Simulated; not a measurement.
# The cost of calculations on Si5Cl2

Si5Cl2 has 7 atoms, and is taken here as neutral and with spin multiplicity 3, which need not be its ground state. A run at the PBE0-D4/def2-TZVP level (259 basis functions) needed 81 s, on 4 threads of an Intel Xeon at 2.5 GHz. Every run below took under five minutes.

Neighbour distances: Si–Cl 2.09 to 2.14 Å, Si–Si 2.28 to 2.70 Å. Single points, run with an electronic-structure code. Settings: def2-TZVP (259 functions); unrestricted; no search from other starts. Each run used 4 threads of an Intel Xeon at 2.5 GHz.
- PBE-D4 (started from an earlier run): 18 s; energy −2366.84546 hartree
- r²SCAN-D4 (started from an earlier run): 45 s; energy −2367.72838 hartree
- PBE0-D4: 81 s; energy −2367.02141 hartree

No ratio to PBE-D4 is drawn for r²SCAN-D4 or PBE0-D4, because of different settings or a start from an earlier run.

The PBE0-D4 run was launched with `dft run in.yaml --threads 4 --pin off --events-out ev --progress --plain --max-ram 4787MiB`.

Times are wall-clock times, each measured once on a shared host, where other jobs can slow it. The times of the program are those of a development build of December 2026. The results hold for the settings shown, and need not be converged.
